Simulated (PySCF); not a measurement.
C2H4AsO2: results and run times by method

C2H4AsO2 (SMILES O=C([O-])C[AsH2]) has 9 atoms, and is taken here with a charge of −1 and with spin multiplicity 1. A run at the MP2/6-311G** level (140 basis functions) took 78 s in PySCF, on 1 thread of an Intel Xeon at 2.7 GHz.

Neighbour distances include: C–As 1.95 Å, C–O 1.23 to 1.26 Å, C–C 1.56 Å, As–H 1.50 to 1.58 Å. Single points with forces, computed with PySCF 2.14.0. Each run used 1 thread of an Intel Xeon at 2.7 GHz.

Method  Basis                     Energy (hartree)  Correlation energy (hartree)  HOMO–LUMO gap (eV)  Wall time  Notes
HF      def2-SVP (108 functions)  −2461.54804       –                             13.18               21 s
B3LYP   6-31G* (103 functions)    −2464.72911       –                             5.80                57 s       Cartesian functions
PBE0    def2-SVP (108 functions)  −2464.01461       –                             6.41                60 s
MP2     6-311G** (140 functions)  −2462.96726       −0.94758                      –                   78 s       13 frozen orbitals

On like hardware and at like settings, PBE0/def2-SVP took about 2.8 times as long as HF/def2-SVP. No ratio to HF/def2-SVP is drawn for B3LYP/6-31G* or MP2/6-311G**, since the runs differ in settings.

The MP2/6-311G** run was launched with:
    OMP_NUM_THREADS=1 python job.py

Times are wall-clock times, each measured once on a shared host, where other jobs can slow it. The results hold for the settings shown, and need not be converged.
